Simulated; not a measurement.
What HF and r²SCAN cost for CAlBSe

CAlBSe (SMILES B#[C][Al+][Se-]) has 4 atoms, and is taken here as neutral and with spin multiplicity 1. A run at the r²SCAN-D4/def2-SVP level (78 basis functions) needed 24 s, on 1 thread of an AMD EPYC (Zen 3). Every run below took under a minute.

Neighbour distances: Al–Se 2.19 Å, Al–C 1.91 Å, B–C 1.32 Å. Single points, computed with an electronic-structure code. Each run used 1 thread of an AMD EPYC (Zen 3).

Method     Basis                    Energy (hartree)  Wall time  Notes
r²SCAN-D4  def2-SVP (78 functions)  −2706.25093       24 s       no search from other starts
HF         STO-3G (37 functions)    −2674.05651       3.6 s

No ratio is drawn from the two times, since the runs differ in settings. A busy host probably lengthened the run of HF/STO-3G.

The r²SCAN-D4/def2-SVP run was launched with:
    dft run input.yaml --threads 1 --pin off --max-ram 2610MiB --events-out events.jsonl --progress --plain --runs-dir runs

Each time is the wall time of a single run on a shared host, where other jobs can slow it. The times of the program are those of a development build of December 2026. Unless noted, its times include a search for a lower state from other starts. Results belong to these settings; their convergence is not shown here.
